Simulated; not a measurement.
# C2H6BFOSi: results and run times by method

C2H6BFOSi has 12 atoms, and is taken here as neutral and with spin multiplicity 1. A run at the CCSD(T)/def2-TZVPP level (281 basis functions) took 5.7 min, on 4 threads of an Arm Neoverse V1. Every run below took under ten minutes.

Neighbour distances include: Si–F 1.59 Å, Si–O 1.69 Å, Si–C 1.84 to 1.85 Å, B–Si 2.20 Å. Single points, run with an electronic-structure code. Hardware for each run: 4 threads of an Arm Neoverse V1.

| Method | Basis | Energy (hartree) | Correlation energy (hartree) | HOMO–LUMO gap (eV) | Dipole (D) | Wall time | Notes |
| --- | --- | --- | --- | --- | --- | --- | --- |
| PBE-D4 | def2-TZVPP (281 functions) | −569.05528 | – | 5.33 | 2.16 | 3.3 s | also forces |
| r²SCAN-D4 | def2-TZVPP (281 functions) | −569.36353 | – | 5.98 | 2.21 | 6.5 s | also forces |
| B3LYP-D4 | def2-TZVPP (281 functions) | −569.57091 | – | 7.21 | 2.24 | 6.5 s | also forces |
| PBE0-D4 | def2-TZVPP (281 functions) | −569.10464 | – | 7.66 | – | 3.9 s |  |
| ωB97X-V | def2-TZVPP (281 functions) | −569.39738 | – | 12.24 | – | 10 s |  |
| B2PLYP | def2-TZVPP (281 functions) | −569.20939 | – | – | – | 7.5 s | 10 frozen orbitals |
| MP2 | def2-QZVPP (535 functions) | −568.58985 | −1.11714 | – | – | 32 s | 10 frozen orbitals |
| CCSD(T) | def2-TZVPP (281 functions) | −568.56296 | −1.11285 | – | – | 5.7 min | 10 frozen orbitals |

At the same numerical settings on the same kind of machine, r²SCAN-D4/def2-TZVPP took about 2.0 times as long as PBE-D4/def2-TZVPP, and B3LYP-D4/def2-TZVPP about 2.0 times. No ratio to PBE-D4/def2-TZVPP is drawn for the other higher levels, since the runs differ in settings.

The CCSD(T)/def2-TZVPP run was launched with `dft run in.yaml --threads 4 --pin off --events-out ev --progress --plain --max-ram 10444MiB`.

Each time is the wall time of a single run on a shared host, where other jobs can slow it. The times of the program are those of a development build of December 2026. Unless noted, its times include a search for a lower state from other starts. Results belong to these settings; their convergence is not shown here.
